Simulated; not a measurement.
What PBE and PBE0 cost for C3H8AlClSi

C3H8AlClSi (SMILES C[Si]1(C)[AlH][CH]1Cl) has 14 atoms, and is taken here as neutral and with spin multiplicity 1. A geometry optimisation at the PBE0-D4/def2-SVP level (136 basis functions) finished in 1.7 min, on 2 threads of an Intel Xeon Platinum 8488C (Sapphire Rapids).

Neighbour distances at the start include: Al–Si 2.33 Å, C–Cl 1.79 Å, Si–C 1.85 to 1.90 Å, Al–C 1.92 Å. Geometry optimisations, computed with an electronic-structure code.

Method   Basis                     Energy (hartree)  Dipole (D)  Wall time  Hardware                                                Notes
PBE-D4   STO-3G (50 functions)     −1097.86747       4.53        74 s       1 thread, Arm Neoverse V2                               unrestricted
PBE0-D4  def2-SVP (136 functions)  −1110.30738       1.32        1.7 min    2 threads, Intel Xeon Platinum 8488C (Sapphire Rapids)

No ratio is drawn from the two times, since the runs differ in hardware and settings.

The PBE0-D4/def2-SVP run was launched with:
    dft run input.yaml --threads 2 --pin off --max-ram 3072MiB --backend cpu --events-out ev --progress --plain --runs-dir out

Each time is the wall time of a single run on a shared host, where other jobs can slow it. The program was a development build of December 2026, and later builds may differ in speed. Unless noted, its times include a search for a lower state from other starts. Results belong to these settings; their convergence is not shown here.
